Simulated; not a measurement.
# The cost of calculations on Cd8H22Se8

Cd8H22Se8 has 38 atoms, and is taken here with a charge of −1 and with spin multiplicity 2. A run at the PBE0-D4/def2-TZVP level (836 basis functions) finished in 22 s, on one NVIDIA H100 GPU and 4 threads of an AMD EPYC 7R13 (Zen 3). Every run below took under a minute.

Neighbour distances include: Cd–Cd 3.25 to 3.26 Å, Cd–Se 2.64 to 2.94 Å, Cd–H 1.67 to 1.73 Å, Se–H 1.47 to 1.49 Å. No bond of normal length joins Cd8H20Se8 and H2, which come within 2.53 Å. Single points, run with an electronic-structure code. Settings: def2-TZVP (836 functions); unrestricted; no search from other starts; density fitting; core potential. Each run used one NVIDIA H100 GPU and 4 threads of an AMD EPYC 7R13 (Zen 3).
- PBE-D4 (started from an earlier run): 13 s; energy −20565.13173 hartree
- HF (started from an earlier run): 23 s; energy −20546.52221 hartree
- PBE0-D4: 22 s; energy −20565.67997 hartree

No ratio to PBE-D4 is drawn for PBE0-D4, since the runs differ in settings. The highest filled level lies above zero in at least one run, where the extra charge is then held only by the finite basis.

The PBE0-D4 run was launched with `dft run in.yaml --threads 4 --pin off --events-out ev --progress --plain --max-ram 66560MiB --backend cuda --devices 0, --max-vram 37GiB`.

Each time is the wall time of a single run on a host shared with other jobs, which makes it rough. Other jobs may have used the GPU too. The times of the program are those of a development build of December 2026. Results belong to these settings; their convergence is not shown here.
